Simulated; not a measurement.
# The cost of calculations on H2SO

H2SO (SMILES [O-][SH2+]) has 4 atoms, and is taken here as neutral and with spin multiplicity 1. A run at the CCSD(T)/def2-TZVPP level (101 basis functions) finished in 9.1 s, on 1 thread of an Intel Xeon at 2.5 GHz (Skylake/Cascade Lake). Every run below took under ten seconds.

Neighbour distances: S–O 1.48 Å, S–H 1.38 Å. Single points, run with an electronic-structure code. Each one ran with 1 thread of an Intel Xeon at 2.5 GHz (Skylake/Cascade Lake).
- PBE0 (def2-TZVPD, 104 functions; also forces): 3.6 s; energy −474.39033 hartree, HOMO–LUMO gap 7.07 eV, dipole 3.20 D
- CCSD(T) (def2-TZVPP, 101 functions; 6 frozen orbitals): 9.1 s; energy −474.00302 hartree, correlation energy −0.46656 hartree

No ratio is drawn from the two times, since the runs differ in settings.

Another geometry was used too. Neighbour distances: S–O 1.46 Å, S–H 1.42 Å. Single point, run with an electronic-structure code. Settings: def2-SVP (42 functions); no search from other starts. r²SCAN-D4 took 1.9 s on 1 thread of an Intel Xeon at 2.5 GHz (Skylake/Cascade Lake). Result: energy −474.28122 hartree.

The CCSD(T)/def2-TZVPP run was launched with `dft run input.yaml --threads 1 --pin off --max-ram 2610MiB --events-out events.jsonl --progress --plain --runs-dir runs`.

Each time is the wall time of a single run on a host shared with other jobs, which makes it rough. The times of the program are those of a development build of December 2026. Unless noted, its times include a search for a lower state from other starts. Results belong to these settings; their convergence is not shown here.
